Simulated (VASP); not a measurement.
# What PBE and r²SCAN cost for Br

The system is a crystal of composition Br. A relaxation of cell and atoms at the r²SCAN level (2 atoms, 9×9×5 k mesh) took 3.2 min in VASP, with 1 MPI rank on an Intel Xeon.

Starting cell: 2 atoms, space group P6_3/mmc, edges of 3.330, 3.330 and 5.438 Å, angles of 90°, 90° and 120°, 26.11 Å³ per atom. Relaxations of cell and atoms, run with VASP 6.6.1. Settings: plane waves to 600 eV with PAW (Br); no spin polarisation.

| Method | k mesh | Relaxed volume (Å³/atom) | Gap (eV) | Wall time | Hardware |
| --- | --- | --- | --- | --- | --- |
| PBE | 16×16×9 | 34.47 | none | 18 min | 1 MPI rank, AMD EPYC 7R13 (Zen 3) |
| r²SCAN | 9×9×5 | 26.41 | none | 3.2 min | 1 MPI rank, Intel Xeon |

No cost ratio is given, since the runs differ in hardware and settings. The time of r²SCAN includes a first step with PBE, which took 10 s.

Each step of the r²SCAN run was launched with `mpirun -np 1 vasp_std > vasp.out`.

Times are wall-clock times, each measured once on a shared host, where other jobs can slow it. The results hold for the settings shown, and need not be converged.
